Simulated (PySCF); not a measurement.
The cost of calculations on C2H4F3GeN

C2H4F3GeN (SMILES [H]N=[CH][GeH2][C](F)(F)F) has 11 atoms, and is taken here as neutral and with spin multiplicity 1. An NMR calculation at the PBE0/pcSseg-1 level (163 basis functions) finished in 19 s in PySCF, on 1 thread of an Arm Neoverse V1. Every run below took under a minute.

Neighbour distances include: Ge–C 2.00 to 2.01 Å, C–F 1.34 to 1.35 Å, C–N 1.25 Å, Ge–H 1.50 to 1.51 Å. NMR calculations with field gradients, computed with PySCF 2.14.0 (with in-house routines). Settings: density fitting. Hardware for each run: 1 thread of an Arm Neoverse V1.

Method    Basis                      Mean C shielding (ppm)  Mean H shielding (ppm)  HOMO–LUMO gap (eV)  Wall time  Notes
PBE0      pcSseg-1 (163 functions)   28.8                    23.81                   6.20                19 s
WP04      def2-TZVP (258 functions)  18.3                    24.88                   5.26                40 s
mPW1PW91  STO-3G (52 functions)      118.4                   25.89                   7.07                5.8 s      continuum solvent, chloroform

No ratio to PBE0/pcSseg-1 is drawn for WP04/def2-TZVP or mPW1PW91/STO-3G, since the runs differ in settings.

Times are wall-clock times, each measured once on a shared host, where other jobs can slow it. The results hold for the settings shown, and need not be converged.
